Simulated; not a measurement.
# What PBE and HSE06 cost for Ga15GeP16

The system is a supercell of composition Ga15GeP16. A run at the HSE06 level (32 atoms, 1×1×1 shifted k mesh) finished in 54 s, on 8 threads of an Intel Xeon 6975P-C (Granite Rapids), building on an earlier run. Every run below took under a minute.

Cell: 32 atoms, edges of 9.442 Å, angles of 109.5°, 20.25 Å³ per atom. Single points with forces, run with an electronic-structure code. Settings: a 1×1×1 shifted k mesh; spin-polarised; total moment held. Hardware for each run: 8 threads of an Intel Xeon 6975P-C (Granite Rapids).

| Method | Basis | Gap (eV) | Largest force (eV/Å) | Net moment (μB) | Wall time | Notes |
| --- | --- | --- | --- | --- | --- | --- |
| PBE | PAW (an earlier set), 550 eV | 0.18 | 0.020 | 1.00 | 7.3 s |  |
| r²SCAN | PAW (an earlier set), 500 eV | 0.32 | 0.065 | 1.00 | 9.3 s |  |
| HSE06 | PAW (an earlier set), 420 eV | – | 0.030 | – | 54 s | started from an earlier run; also populations, field gradients and analysis of states |

No ratio to PBE is drawn for r²SCAN or HSE06, since the runs differ in settings. At one k point in this cell, the results of HSE06 may be off.

The HSE06 run was launched with `dft run input.yaml --threads 8 --pin off --max-ram 19783MiB --backend cpu --events-out ev --progress --plain --runs-dir out`.

Each time is the wall time of a single run on a host shared with other jobs, which makes it rough. The times of the program are those of a development build of December 2026. With spin, its times can include a search for a lower state. Gaps lie between the cell's highest filled and lowest empty level on the k mesh. The 1×1×1 mesh is coarse, and a denser one would cost more. The results hold for the settings shown, and need not be converged.
